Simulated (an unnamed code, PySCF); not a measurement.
# C5H2BrNO at 4 levels of theory: results, times and hardware

C5H2BrNO (SMILES N#Cc1ccc(Br)o1) has 10 atoms, and is taken here as neutral and with spin multiplicity 1. A run at the CCSD(T)/def2-SVP level (140 basis functions) took 29 s in the unnamed code, on 4 threads of an Arm Neoverse V2.

Neighbour distances include: C–Br 1.85 Å, C–O 1.34 to 1.37 Å, C–N 1.17 Å, C–C 1.37 to 1.42 Å. Single points, computed with the unnamed code. Hardware for each run: 4 threads of an Arm Neoverse V2.
- MP2 (def2-TZVPP, 293 functions; 16 frozen orbitals): 7.8 s; energy −2893.76096 hartree, correlation energy −1.46536 hartree
- CCSD(T) (def2-SVP, 140 functions; 16 frozen orbitals): 29 s; energy −2892.88401 hartree, correlation energy −1.27235 hartree

No ratio is drawn from the two times, since the runs differ in settings.

Another geometry was used too. Neighbour distances include: C–Br 1.86 Å, C–O 1.33 to 1.36 Å, C–N 1.15 Å, C–C 1.37 to 1.41 Å. TDDFT calculation with polarisability, computed with PySCF 2.14.0 (with in-house routines). Settings: def2-SVPD (200 functions); density fitting; PBE0 (6 singlets and 2 triplets). Result: lowest singlet excitation 5.10 eV, HOMO–LUMO gap 5.57 eV.

Neighbour distances include: C–Br 1.86 Å, C–O 1.33 to 1.36 Å, C–N 1.15 Å, C–C 1.37 to 1.41 Å. Single point, run with the unnamed code. Settings: def2-SVP (140 functions); no search from other starts. r²SCAN-D4 took 1.8 s on 4 threads of an Arm Neoverse V2. Result: energy −2895.08043 hartree.

The CCSD(T)/def2-SVP run was launched with `dft run input.yaml --threads 4 --pin off --max-ram 7830MiB --events-out events.jsonl --progress --plain --runs-dir runs`.

Each time is the wall time of a single run on a shared host, where other jobs can slow it. The unnamed code was a development build of December 2026, and later builds may differ in speed. Unless noted, its times include a search for a lower state from other starts. The results hold for the settings shown, and need not be converged.
